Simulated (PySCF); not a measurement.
# C3H8OSSi: results and run times by method

C3H8OSSi (SMILES CC(=S)CO[SiH3]) has 14 atoms, and is taken here as neutral and with spin multiplicity 1. An NMR calculation at the PBE0/pcSseg-1 level (156 basis functions) needed 19 s in PySCF, on 1 thread of an Arm Neoverse V1. Every run below took under a minute.

Neighbour distances include: C–S 1.62 Å, Si–O 1.62 Å, C–O 1.39 Å, C–C 1.48 to 1.50 Å. NMR calculations, computed with PySCF 2.14.0 (with in-house routines). Settings: density fitting.
- BP86 (MINI, 46 functions): 9.3 s on 1 thread of an Arm Neoverse N1; mean C shielding 115.2 ppm, mean H shielding 26.98 ppm, HOMO–LUMO gap 2.02 eV
- PBE0 (pcSseg-1, 156 functions; also field gradients and a triplet excitation): 19 s on 1 thread of an Arm Neoverse V1; mean C shielding 52.1 ppm, mean H shielding 27.38 ppm, HOMO–LUMO gap 4.44 eV

No ratio is drawn from the two times, since the runs differ in hardware and settings.

Times are wall-clock times, each measured once on a host shared with other jobs, which makes it rough. The results hold for the settings shown, and need not be converged.
